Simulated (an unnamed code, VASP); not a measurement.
# WI at 2 levels of theory: results, times and hardware

The system is a crystal of composition WI. A run at the r²SCAN level (2 atoms, 5×5×5 k mesh) needed 2.4 s in the unnamed code, on 1 thread of an Intel Xeon 6975P-C (Granite Rapids).

Starting cell: 2 atoms, space group F-43m, edges of 4.282 Å, angles of 60°, 27.76 Å³ per atom. Relaxation of cell and atoms, run with VASP 6.6.1. Settings: plane waves to 600 eV with PAW (I, W_sv); a 16×16×16 k mesh; no spin polarisation; PBE. Result: relaxed volume 27.78 Å³/atom, no gap.

Another cell: 2 atoms, space group F-43m, edges of 4.496 Å, angles of 60°, 32.14 Å³ per atom. Single point with forces and stress, run with the unnamed code. Settings: plane waves to 500 eV with PAW; a 5×5×5 k mesh; no spin polarisation. r²SCAN took 2.4 s on 1 thread of an Intel Xeon 6975P-C (Granite Rapids). Result: no gap, pressure −10.5 GPa.

The r²SCAN run was launched with `dft run input.yaml --threads 1 --pin off --max-ram 2560MiB --backend cpu --events-out ev --progress --plain --runs-dir out`.

Times are wall-clock times, each measured once on a host shared with other jobs, which makes it rough. The times of the unnamed code are those of a development build of December 2026. Results belong to these settings; their convergence is not shown here.
